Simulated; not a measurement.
# How long does r²SCAN take for C3H8Ga?

C3H8Ga has 12 atoms, and is taken here with a charge of +1 and with spin multiplicity 1. A run at the r²SCAN-D4/def2-SVP level (114 basis functions) needed 1.8 s, on 2 threads of an Intel Xeon at 2.7 GHz. Every run below took under ten seconds.

Neighbour distances: C–C 1.52 to 1.53 Å, C–H 1.09 to 1.11 Å. No bond of normal length joins C3H8 and Ga, which come within 2.65 Å. Single points, computed with an electronic-structure code. Hardware for each run: 2 threads of an Intel Xeon at 2.7 GHz.

| Method | Basis | Energy (hartree) | Wall time | Notes |
| --- | --- | --- | --- | --- |
| r²SCAN-D4 | def2-SVP (114 functions) | −2043.30862 | 1.8 s | no search from other starts |
| HF | STO-3G (41 functions) | −2017.51398 | 3.6 s |  |

No ratio is drawn from the two times, since the runs differ in settings.

The r²SCAN-D4/def2-SVP run was launched with `dft run input.yaml --threads 2 --pin off --max-ram 4350MiB --events-out events.jsonl --progress --plain --runs-dir runs`.

Times are wall-clock times, each measured once on a host shared with other jobs, which makes it rough. The program was a development build of December 2026, and later builds may differ in speed. Unless noted, its times include a search for a lower state from other starts. The results hold for the settings shown, and need not be converged.
